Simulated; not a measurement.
# What PBEsol and HSE06 cost for CoCd31Te32

The system is a supercell of composition CoCd31Te32 with a charge of −1 per cell. A run at the HSE06 level (64 atoms, 1×1×1 shifted k mesh) finished in 1.9 min, on one NVIDIA GB200 GPU and 8 threads of an Arm Neoverse V2. Every run below took under five minutes.

Cell: 64 atoms, edges of 12.979 Å, angles of 90°, 34.16 Å³ per atom. Single point with forces, populations and analysis of states, computed with an electronic-structure code. Settings: plane waves to 420 eV with PAW; a 1×1×1 shifted k mesh; no spin polarisation; symmetry off. HSE06 took 1.9 min on one NVIDIA GB200 GPU and 8 threads of an Arm Neoverse V2. Result: gap 1.97 eV, largest force 0.870 eV/Å.

The forces show that the atoms are well away from equilibrium.

Starting cell: 64 atoms, edges of 12.979 Å, angles of 90°, 34.16 Å³ per atom. Its atoms' positions may differ from those above. Relaxation of the atoms, run with an electronic-structure code. Further output: populations. Settings: plane waves to 420 eV with PAW; a 1×1×1 shifted k mesh; no spin polarisation; symmetry off. PBEsol took 15 s on one NVIDIA GB200 GPU and 8 threads of an Arm Neoverse V2. Result: no gap.

The HSE06 run was launched with `dft run in.yaml --threads 8 --pin off --max-ram 118750MiB --runs-dir r --events-out ev --progress --plain --backend cuda --devices 0, --max-vram 170GiB`.

Each time is the wall time of a single run on a shared host, where other jobs can slow it. Other jobs may have used the GPU too. The times of the program are those of a development build of December 2026. Gaps lie between the cell's highest filled and lowest empty level on the k mesh. The 1×1×1 mesh is coarse, and a denser one would cost more. Results belong to these settings; their convergence is not shown here.
